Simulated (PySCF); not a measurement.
# C5H9FGe: results and run times by method

C5H9FGe (SMILES C[CH]1[GeH2][CH2]C=C1F) has 16 atoms, and is taken here as neutral and with spin multiplicity 1. An NMR calculation at the PBE0/pcSseg-1 level (188 basis functions) took 37 s in PySCF, on 1 thread of an Arm Neoverse V2. Every run below took under a minute.

Neighbour distances include: Ge–C 1.99 Å, C–F 1.36 Å, C–C 1.32 to 1.53 Å, Ge–H 1.50 to 1.51 Å. NMR calculations with field gradients, computed with PySCF 2.14.0 (with in-house routines). Settings: pcSseg-1 (188 functions); density fitting.

| Method | Mean C shielding (ppm) | Mean H shielding (ppm) | HOMO–LUMO gap (eV) | Wall time | Hardware | Notes |
| --- | --- | --- | --- | --- | --- | --- |
| PBE0 | 117.7 | 29.02 | 7.50 | 37 s | 1 thread, Arm Neoverse V2 | also fields on a grid |
| WP04 | 103.5 | 29.47 | 6.61 | 29 s | 1 thread, Arm Neoverse V1 |  |

No cost ratio is given, since the runs differ in hardware and settings.

Times are wall-clock times, each measured once on a host shared with other jobs, which makes it rough. The results hold for the settings shown, and need not be converged.
